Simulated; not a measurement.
# How long does HSE06 take for TlH?

The system is a crystal of composition TlH. A run at the HSE06 level (4 atoms, 6×6×4 k mesh) took 74 s, on 2 threads of an Arm Neoverse N1. Every run below took under five minutes.

Cell: 4 atoms, space group P6_3mc, edges of 3.766, 3.766 and 6.545 Å, angles of 90°, 90° and 120°, 20.10 Å³ per atom. Single points with forces and stress, run with an electronic-structure code. Settings: no spin polarisation. Each one ran with 2 threads of an Arm Neoverse N1.

| Method | Basis | k mesh | Gap (eV) | Pressure (GPa) | Wall time | Notes |
| --- | --- | --- | --- | --- | --- | --- |
| PBE | PAW, 420 eV | 12×12×4 | none | 1.1 | 12 s | also bands on a path |
| r²SCAN | PAW, 500 eV | 12×12×4 | none | 0.0 | 18 s | also bands on a path |
| HSE06 | PAW, 420 eV | 6×6×4 | none | 1.0 | 74 s |  |

No ratio to PBE is drawn for r²SCAN or HSE06, since the runs differ in settings.

Starting cell: 4 atoms, space group P6_3mc, edges of 3.855, 3.855 and 6.586 Å, angles of 90°, 90° and 120°, 21.18 Å³ per atom. Relaxation of cell and atoms, run with an electronic-structure code. Further output: fields on a grid. Settings: plane waves to 500 eV with PAW; a 12×12×4 k mesh; no spin polarisation. r²SCAN took 79 s on 2 threads of an Arm Neoverse N1. Result: relaxed volume 20.10 Å³/atom, no gap.

The HSE06 run was launched with `dft run input.yaml --threads 2 --pin off --max-ram 2211MiB --backend cpu --events-out ev --progress --plain --runs-dir out`.

Each time is the wall time of a single run on a host shared with other jobs, which makes it rough. The times of the program are those of a development build of December 2026. Results belong to these settings; their convergence is not shown here.
